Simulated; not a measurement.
C5H8OSi: results and run times by method

C5H8OSi (SMILES Cc1cc([SiH3])co1) has 15 atoms, and is taken here as neutral and with spin multiplicity 1. A run at the CCSD(T)/def2-SVP level (142 basis functions) took 15 s, on 2 threads of an Intel Xeon 6975P-C (Granite Rapids). Every run below took under a minute.

Neighbour distances include: Si–C 1.86 Å, C–O 1.36 to 1.37 Å, C–C 1.37 to 1.48 Å, Si–H 1.49 to 1.50 Å. Single points, computed with an electronic-structure code. Hardware for each run: 2 threads of an Intel Xeon 6975P-C (Granite Rapids).

Method   Basis                       Energy (hartree)  Correlation energy (hartree)  Wall time  Notes
MP2      def2-TZVPP (340 functions)  −559.04713        −1.16495                      11 s       11 frozen orbitals
CCSD(T)  def2-SVP (142 functions)    −558.52214        −1.04368                      15 s       11 frozen orbitals

No cost ratio is given, since the runs differ in settings.

Another geometry was used too. Neighbour distances include: Si–C 1.87 Å, C–O 1.34 to 1.35 Å, C–C 1.36 to 1.49 Å, Si–H 1.46 to 1.47 Å. Single point, computed with an electronic-structure code. Settings: def2-SVP (142 functions); no search from other starts. r²SCAN-D4 took 1.6 s on 2 threads of an Intel Xeon 6975P-C (Granite Rapids). Result: energy −559.57000 hartree, HOMO–LUMO gap 4.88 eV.

The CCSD(T)/def2-SVP run was launched with:
    dft run input.yaml --threads 2 --pin off --max-ram 5220MiB --events-out events.jsonl --progress --plain --runs-dir runs

Each time is the wall time of a single run on a shared host, where other jobs can slow it. The program was a development build of December 2026, and later builds may differ in speed. Unless noted, its times include a search for a lower state from other starts. Results belong to these settings; their convergence is not shown here.
